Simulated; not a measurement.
# C6H7BS: results and run times by method

C6H7BS (SMILES Bc1ccsc1C=C) has 15 atoms, and is taken here as neutral and with spin multiplicity 1. A run at the CCSD(T)/def2-SVP level (151 basis functions) finished in 1.8 min, on 2 threads of an Intel Xeon at 2.5 GHz (Skylake/Cascade Lake). Every run below took under five minutes.

Neighbour distances include: C–S 1.74 Å, C–C 1.34 to 1.45 Å, B–C 1.53 Å, C–H 1.09 Å. Single points, computed with an electronic-structure code. Each one ran with 2 threads of an Intel Xeon at 2.5 GHz (Skylake/Cascade Lake).
- MP2 (def2-TZVPP, 357 functions; 12 frozen orbitals): 66 s; energy −654.78176 hartree, correlation energy −1.22710 hartree
- CCSD(T) (def2-SVP, 151 functions; 12 frozen orbitals): 1.8 min; energy −654.24229 hartree, correlation energy −1.10739 hartree

No cost ratio is given, since the runs differ in settings.

Another geometry was used too. Neighbour distances include: C–S 1.72 to 1.74 Å, C–C 1.33 to 1.44 Å, B–C 1.53 Å, C–H 1.07 to 1.08 Å. Single point, computed with an electronic-structure code. Settings: def2-SVP (151 functions); no search from other starts. r²SCAN-D4 took 7.5 s on 2 threads of an Intel Xeon at 2.5 GHz (Skylake/Cascade Lake). Result: energy −655.35239 hartree, HOMO–LUMO gap 2.96 eV.

The CCSD(T)/def2-SVP run was launched with `dft run input.yaml --threads 2 --pin off --max-ram 5220MiB --events-out events.jsonl --progress --plain --runs-dir runs`.

Times are wall-clock times, each measured once on a shared host, where other jobs can slow it. The program was a development build of December 2026, and later builds may differ in speed. Unless noted, its times include a search for a lower state from other starts. Results belong to these settings; their convergence is not shown here.
